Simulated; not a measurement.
What r²SCAN and PBE0 cost for Si2NHClF

Si2NHClF (SMILES F[SiH](Cl)N=[Si]) has 6 atoms, and is taken here as neutral and with spin multiplicity 3, which need not be its ground state. A run at the PBE0/def2-TZVPD level (218 basis functions) took 3.1 min, on 1 thread of an Intel Xeon 6975P-C (Granite Rapids). Every run below took under five minutes.

Neighbour distances: Si–Cl 2.07 Å, Si–F 1.62 Å, Si–N 1.58 to 1.70 Å, Si–H 1.48 Å. Single point, computed with an electronic-structure code. Settings: def2-TZVPD (218 functions); unrestricted. PBE0 took 3.1 min on 1 thread of an Intel Xeon 6975P-C (Granite Rapids). Result: energy −1193.92497 hartree.

Another geometry was used too. Neighbour distances: Si–Cl 2.02 Å, Si–F 1.61 Å, Si–N 1.61 to 1.69 Å, Si–H 1.45 Å. Single point, run with an electronic-structure code. Settings: def2-SVP (87 functions); unrestricted; no search from other starts. r²SCAN-D4 took 11 s on 1 thread of an Intel Xeon 6975P-C (Granite Rapids). Result: energy −1193.77008 hartree.

The PBE0/def2-TZVPD run was launched with:
    dft run input.yaml --threads 1 --pin off --max-ram 2610MiB --events-out events.jsonl --progress --plain --runs-dir runs

Times are wall-clock times, each measured once on a host shared with other jobs, which makes it rough. The program was a development build of December 2026, and later builds may differ in speed. Unless noted, its times include a search for a lower state from other starts. The results hold for the settings shown, and need not be converged.
